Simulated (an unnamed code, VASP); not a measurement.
# In4Sb3As: results and run times by method

The system is a crystal of composition In4Sb3As. A run at the HSE06 level (8 atoms, 2×2×2 k mesh) needed 52 s in the unnamed code, on 4 threads of an Arm Neoverse V2.

Cell: 8 atoms, space group P-43m, edges of 6.448 Å, angles of 90°, 33.52 Å³ per atom. Single points with forces, stress and bands on a path, run with the unnamed code. Settings: no spin polarisation. Hardware for each run: 4 threads of an Arm Neoverse V2.

| Method | Basis | k mesh | Gap (eV) | Pressure (GPa) | Largest force (eV/Å) | Wall time |
| --- | --- | --- | --- | --- | --- | --- |
| PBE | PAW, 420 eV | 4×4×4 | none | 1.5 | 0.001 | 15 s |
| r²SCAN | PAW, 500 eV | 4×4×4 | none | 0.0 | 0.000 | 9.0 s |
| HSE06 | PAW, 420 eV | 2×2×2 | 0.18 | −0.2 | 0.049 | 52 s |

No ratio to PBE is drawn for r²SCAN or HSE06, since the runs differ in settings.

Starting cell: 8 atoms, space group P-43m, edges of 6.527 Å, angles of 90°, 34.75 Å³ per atom. Relaxation of cell and atoms, computed with VASP 6.6.1. Settings: plane waves to 600 eV with PAW (As, In_d, Sb); a 4×4×4 k mesh; no spin polarisation; r²SCAN. Result: relaxed volume 33.54 Å³/atom, no gap.

The HSE06 run was launched with `dft run input.yaml --threads 4 --pin off --max-ram 6451MiB --backend cpu --events-out ev --progress --plain --runs-dir out`.

Each time is the wall time of a single run on a shared host, where other jobs can slow it. The times of the unnamed code are those of a development build of December 2026. Gaps are read on the k mesh, which can miss the band edges. Results belong to these settings; their convergence is not shown here.
